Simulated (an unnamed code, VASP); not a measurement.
The cost of calculations on Na3AlP2H2O9

The system is a periodic cell of composition Na3AlP2H2O9. A run at the r²SCAN level (34 atoms, 4×4×3 k mesh) took 3.5 min in the unnamed code, on 1 thread of an Arm Neoverse V2.

Cell: 34 atoms, space group C2/m, edges of 8.499, 8.499 and 7.139 Å, angles of 96°, 96° and 49.5°, 11.46 Å³ per atom. Single points with forces, stress, populations, fields on a grid and field gradients, computed with the unnamed code. Settings: a 4×4×3 k mesh; no spin polarisation. Each one ran with 1 thread of an Arm Neoverse V2.

Method  Basis        Gap (eV)  Pressure (GPa)  Largest force (eV/Å)  Wall time
PBE     PAW, 420 eV  4.51      0.5             0.220                 1.8 min
r²SCAN  PAW, 500 eV  5.10      −4.3            0.565                 3.5 min

No cost ratio is given, since the runs differ in settings.

The cell is the same as above. Single point with forces, stress and field gradients, run with VASP 6.6.1. Settings: plane waves to 580 eV with PAW (Al, H, Na_pv, O, P); a 4×4×3 k mesh; no spin polarisation. r²SCAN result: gap 5.09 eV, pressure −5.1 GPa, largest force 0.637 eV/Å.

The forces show that the atoms are well away from equilibrium.

The r²SCAN (unnamed code) run was launched with:
    dft run input.yaml --threads 1 --pin off --max-ram 2560MiB --backend cpu --events-out ev --progress --plain --runs-dir out

Times are wall-clock times, each measured once on a host shared with other jobs, which makes it rough. The unnamed code was a development build of December 2026, and later builds may differ in speed. Gaps are read on the k mesh, which can miss the band edges. The results hold for the settings shown, and need not be converged.
